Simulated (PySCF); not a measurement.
YbH6S3 at 4 levels of theory: results, times and hardware

YbH6S3 has 10 atoms, and is taken here with a charge of +2 and with spin multiplicity 1. A run at the TPSSh level (115 basis functions) finished in 9.5 s in PySCF, on 2 threads of an Arm Neoverse V1, building on an earlier run. Every run below took under a minute.

Neighbour distances: Yb–S 3.04 Å, S–H 1.37 Å. Single points with forces, computed with PySCF 2.14.0. Settings: Yb lcecp-0-SVP with ECP60, S def2-SVP, H def2-SVP (115 functions); density fitting; 14 f electrons in the core, outside the multiplicity; started from an earlier run. Each one ran with 2 threads of an Arm Neoverse V1.

Method  Energy (hartree)  HOMO–LUMO gap (eV)  Wall time
PBE     −1229.75566       4.36                6.1 s
TPSS    −1230.36570       4.75                10 s
r²SCAN  −1230.21127       5.30                9.9 s
TPSSh   −1230.34284       5.50                9.5 s

No ratio to PBE is drawn for TPSS, r²SCAN or TPSSh, because of a start from an earlier run.

The TPSSh run was launched with:
    OMP_NUM_THREADS=2 python run.py

Times are wall-clock times, each measured once on a shared host, where other jobs can slow it. The results hold for the settings shown, and need not be converged.
